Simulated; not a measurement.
# GeSi3: results and run times by method

GeSi3 has 4 atoms, and is taken here as neutral and with spin multiplicity 1. A run at the CCSD(T)/def2-TZVPP level (174 basis functions) finished in 37 s, on 4 threads of an Arm Neoverse N1, building on an earlier run.

Neighbour distances: Ge–Si 2.39 Å, Si–Si 2.32 to 2.41 Å. Single points, run with an electronic-structure code. Settings: no search from other starts. Hardware for each run: 4 threads of an Arm Neoverse N1.

| Method | Basis | Energy (hartree) | Correlation energy (hartree) | HOMO–LUMO gap (eV) | Wall time | Notes |
| --- | --- | --- | --- | --- | --- | --- |
| LDA | def2-TZVP (159 functions) | −2938.87290 | – | 1.09 | 1.3 s | started from an earlier run |
| PBE-D4 | def2-TZVP (159 functions) | −2944.73045 | – | 1.16 | 2.3 s | started from an earlier run |
| r²SCAN-D4 | def2-TZVP (159 functions) | −2945.36920 | – | 1.33 | 6.0 s | started from an earlier run |
| HF | 6-31G (66 functions) | −2941.60620 | – | 6.90 | 0.71 s |  |
| B3LYP-D4 | def2-TZVP (159 functions) | −2945.56465 | – | 2.40 | 3.4 s | started from an earlier run |
| PBE0-D4 | def2-TZVP (159 functions) | −2944.84245 | – | 2.69 | 3.6 s | started from an earlier run |
| r²SCANh-D4 | def2-TZVP (159 functions) | −2945.35299 | – | 1.91 | 6.5 s | started from an earlier run |
| MP2 | def2-TZVP (159 functions) | −2942.65946 | −0.55775 | – | 3.6 s | 24 frozen orbitals; started from an earlier run |
| RPA@PBE | def2-TZVP (159 functions) | −2942.93135 | −0.88702 | – | 5.0 s | 24 frozen orbitals; started from an earlier run |
| CCSD(T) | def2-TZVPP (174 functions) | −2942.71317 | −0.61132 | – | 37 s | 24 frozen orbitals; started from an earlier run |

No ratio to PBE-D4/def2-TZVP is drawn for the higher levels, because of different settings or a start from an earlier run.

The CCSD(T)/def2-TZVPP run was launched with `dft run in.yaml --threads 4 --pin off --events-out ev --progress --plain --max-ram 3916MiB`.

Times are wall-clock times, each measured once on a host shared with other jobs, which makes it rough. The program was a development build of December 2026, and later builds may differ in speed. The results hold for the settings shown, and need not be converged.
